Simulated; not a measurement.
# How long does HSE06 take for Cd3Zn13O16?

The system is a periodic cell of composition Cd3Zn13O16. A run at the HSE06 level (96 atoms, 1×1×1 shifted k mesh) needed 83 s, on one NVIDIA H100 GPU and 4 threads of an AMD EPYC 7R13 (Zen 3).

Cell: 96 atoms, space group P1, edges of 9.889, 11.426 and 10.604 Å, angles of 90°, 12.48 Å³ per atom. Single point with forces, populations, fields on a grid and analysis of states, run with an electronic-structure code. Settings: plane waves to 420 eV with PAW; a 1×1×1 shifted k mesh; no spin polarisation; symmetry off. HSE06 took 83 s on one NVIDIA H100 GPU and 4 threads of an AMD EPYC 7R13 (Zen 3). Result: gap 3.03 eV, largest force 0.169 eV/Å.

Starting cell: 96 atoms, space group P1, edges of 9.914, 11.448 and 10.598 Å, angles of 90°, 12.53 Å³ per atom. Relaxation of the atoms and part of the cell, run with an electronic-structure code. Further output: populations. Settings: plane waves to 420 eV with PAW; a 1×1×1 shifted k mesh; no spin polarisation; symmetry off. PBEsol took 9.3 s on one NVIDIA H100 GPU and 4 threads of an AMD EPYC 7R13 (Zen 3). Result: relaxed volume 12.48 Å³/atom, gap 1.45 eV.

The HSE06 run was launched with `dft run in.yaml --threads 4 --pin off --max-ram 42750MiB --runs-dir r --events-out ev --progress --plain --backend cuda --devices 0, --max-vram 37GiB`.

Each time is the wall time of a single run on a shared host, where other jobs can slow it. Other jobs may have used the GPU too. The times of the program are those of a development build of December 2026. Gaps are read on the k mesh, which can miss the band edges. Results belong to these settings; their convergence is not shown here.
